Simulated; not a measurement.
# What PBE and r²SCAN cost for LiAgZn2

The system is a crystal of composition LiAgZn2. A relaxation of cell and atoms at the r²SCAN level (4 atoms, 14×14×14 k mesh) took 47 s, on 1 thread of an Intel Xeon Platinum 8375C (Ice Lake).

Starting cell: 4 atoms, space group Fm-3m, edges of 4.368 Å, angles of 60°, 14.73 Å³ per atom. Relaxations of cell and atoms, run with an electronic-structure code. Settings: a 14×14×14 k mesh; no spin polarisation.

| Method | Basis | Relaxed volume (Å³/atom) | Gap (eV) | Wall time | Hardware |
| --- | --- | --- | --- | --- | --- |
| PBE | PAW, 420 eV | 15.32 | none | 30 s | 1 thread, Arm Neoverse V2 |
| r²SCAN | PAW, 500 eV | 14.70 | none | 47 s | 1 thread, Intel Xeon Platinum 8375C (Ice Lake) |

No ratio is drawn from the two times, since the runs differ in hardware and settings.

The r²SCAN run was launched with `dft run input.yaml --threads 1 --pin off --max-ram 2560MiB --backend cpu --events-out ev --progress --plain --runs-dir out`.

Times are wall-clock times, each measured once on a shared host, where other jobs can slow it. The program was a development build of December 2026, and later builds may differ in speed. Results belong to these settings; their convergence is not shown here.
